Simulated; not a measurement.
How long does CCSD(T) take for CHSi2Sn?

CHSi2Sn (SMILES [CH]1=[Si]2[Si]=[Sn]12) has 5 atoms, and is taken here as neutral and with spin multiplicity 2. A run at the CCSD(T)/def2-SVP level (81 basis functions) finished in 24 s, on 1 thread of an Intel Xeon 6975P-C (Granite Rapids).

Neighbour distances include: Sn–Si 2.69 to 2.77 Å, Sn–C 2.19 Å, Si–Si 2.31 Å, Si–C 1.75 Å. Single points, computed with an electronic-structure code. Settings: unrestricted; core potential. Hardware for each run: 1 thread of an Intel Xeon 6975P-C (Granite Rapids).

Method   Basis                       Energy (hartree)  Correlation energy (hartree)  Wall time  Notes
MP2      def2-TZVPP (179 functions)  −830.25444        −0.65984                      44 s       15 frozen orbitals
CCSD(T)  def2-SVP (81 functions)     −829.78786        −0.44688                      24 s       15 frozen orbitals

No cost ratio is given, since the runs differ in settings. ⟨S²⟩ of the unrestricted determinant reaches 1.21, against 0.75 for a pure spin state. The T1 diagnostic reaches 0.045, so coupled cluster is less dependable here than usual.

Another geometry was used too. Neighbour distances include: Sn–Si 2.75 to 2.84 Å, Sn–C 2.16 Å, Si–Si 2.25 Å, Si–C 1.78 Å. Single point, computed with an electronic-structure code. Settings: def2-SVP (81 functions); unrestricted; no search from other starts; core potential. r²SCAN-D4 took 3.3 s on 1 thread of an Intel Xeon 6975P-C (Granite Rapids). Result: energy −831.69752 hartree.

The CCSD(T)/def2-SVP run was launched with:
    dft run input.yaml --threads 1 --pin off --max-ram 2610MiB --events-out events.jsonl --progress --plain --runs-dir runs

Each time is the wall time of a single run on a host shared with other jobs, which makes it rough. The times of the program are those of a development build of December 2026. Unless noted, its times include a search for a lower state from other starts. Results belong to these settings; their convergence is not shown here.
